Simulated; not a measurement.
Timings for CH7GaSZn: HF and r²SCAN

CH7GaSZn (SMILES [CH3][GaH][SH+][ZnH2-]) has 11 atoms, and is taken here as neutral and with spin multiplicity 1. A run at the r²SCAN-D4/def2-SVP level (130 basis functions) needed 3.6 s, on 2 threads of an Arm Neoverse V1. Every run below took under ten seconds.

Neighbour distances include: Ga–S 2.30 Å, Zn–S 2.60 Å, Ga–C 2.02 Å, Ga–H 1.57 Å. Single points, run with an electronic-structure code. Each one ran with 2 threads of an Arm Neoverse V1.

Method     Basis                     Energy (hartree)  Wall time  Notes
r²SCAN-D4  def2-SVP (130 functions)  −4144.04149       3.6 s      no search from other starts
HF         STO-3G (57 functions)     −4092.71823       5.1 s

No ratio is drawn from the two times, since the runs differ in settings.

The r²SCAN-D4/def2-SVP run was launched with:
    dft run input.yaml --threads 2 --pin off --max-ram 4350MiB --events-out events.jsonl --progress --plain --runs-dir runs

Each time is the wall time of a single run on a shared host, where other jobs can slow it. The times of the program are those of a development build of December 2026. Unless noted, its times include a search for a lower state from other starts. Results belong to these settings; their convergence is not shown here.
